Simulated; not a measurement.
# How long does CCSD(T) take for CH3BeITe?

CH3BeITe (SMILES [I][Be-]1[CH2][TeH+]1) has 7 atoms, and is taken here as neutral and with spin multiplicity 1. A run at the CCSD(T)/def2-SVP level (90 basis functions) finished in 40 s, on 1 thread of an AMD EPYC (Zen 3). Every run below took under a minute.

Neighbour distances include: C–Te 2.23 Å, Be–I 2.20 Å, Be–Te 2.77 Å, Be–C 1.67 Å. Single points, computed with an electronic-structure code. Settings: core potential. Each run used 1 thread of an AMD EPYC (Zen 3).
- PBE0 (def2-TZVPD, 204 functions; also forces): 31 s; energy −620.40824 hartree, HOMO–LUMO gap 5.11 eV, dipole 2.01 D
- MP2 (def2-TZVPP, 192 functions; 9 frozen orbitals): 23 s; energy −619.19236 hartree, correlation energy −1.20522 hartree
- CCSD(T) (def2-SVP, 90 functions; 9 frozen orbitals): 40 s; energy −618.36162 hartree, correlation energy −0.45895 hartree

No ratio to PBE0/def2-TZVPD is drawn for MP2/def2-TZVPP or CCSD(T)/def2-SVP, since the runs differ in settings.

Another geometry was used too. Neighbour distances include: C–Te 2.18 Å, Be–I 2.23 Å, Be–Te 2.35 Å, Be–C 1.70 Å. Single point, computed with an electronic-structure code. Settings: def2-SVP (90 functions); no search from other starts; core potential. r²SCAN-D4 took 7.5 s on 1 thread of an AMD EPYC (Zen 3). Result: energy −620.55552 hartree.

The CCSD(T)/def2-SVP run was launched with `dft run input.yaml --threads 1 --pin off --max-ram 2610MiB --events-out events.jsonl --progress --plain --runs-dir runs`.

Each time is the wall time of a single run on a shared host, where other jobs can slow it. The times of the program are those of a development build of December 2026. Unless noted, its times include a search for a lower state from other starts. The results hold for the settings shown, and need not be converged.
